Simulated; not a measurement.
# How long does RPA@PBE take for NbTe2?

NbTe2 has 3 atoms, and is taken here with a charge of +1 and with spin multiplicity 1. A run at the RPA@PBE/def2-TZVP level (140 basis functions) finished in 3.7 s, on 4 threads of an Arm Neoverse V2, building on an earlier run. Every run below took under a minute.

Neighbour distances: Nb–Te 2.46 Å. Single points, computed with an electronic-structure code. Settings: def2-TZVP (140 functions); no search from other starts; core potential; started from an earlier run. Each run used 4 threads of an Arm Neoverse V2.

| Method | Energy (hartree) | Correlation energy (hartree) | HOMO–LUMO gap (eV) | Wall time | Notes |
| --- | --- | --- | --- | --- | --- |
| BLYP-D4 | −592.69415 | – | 0.15 | 1.8 s |  |
| PBE-D4 | −592.81941 | – | 0.27 | 1.4 s |  |
| r²SCAN-D4 | −593.03004 | – | 0.66 | 3.0 s |  |
| PBE0-D4 | −592.79638 | – | 2.13 | 1.9 s |  |
| r²SCAN0-D4 | −592.91129 | – | 2.36 | 3.6 s |  |
| ωB97M-V | −592.61561 | – | 6.02 | 11 s |  |
| B2PLYP | −592.36004 | – | – | 3.5 s | 8 frozen orbitals |
| MP2 | −591.46518 | −1.35345 | – | 4.9 s | 8 frozen orbitals |
| RPA@PBE | −591.73515 | −1.67291 | – | 3.7 s | 8 frozen orbitals |

No ratio to PBE-D4 is drawn for the higher levels, because of a start from an earlier run.

The RPA@PBE run was launched with `dft run in.yaml --threads 4 --pin off --events-out ev --progress --plain --max-ram 3916MiB`.

Each time is the wall time of a single run on a host shared with other jobs, which makes it rough. The times of the program are those of a development build of December 2026. Results belong to these settings; their convergence is not shown here.
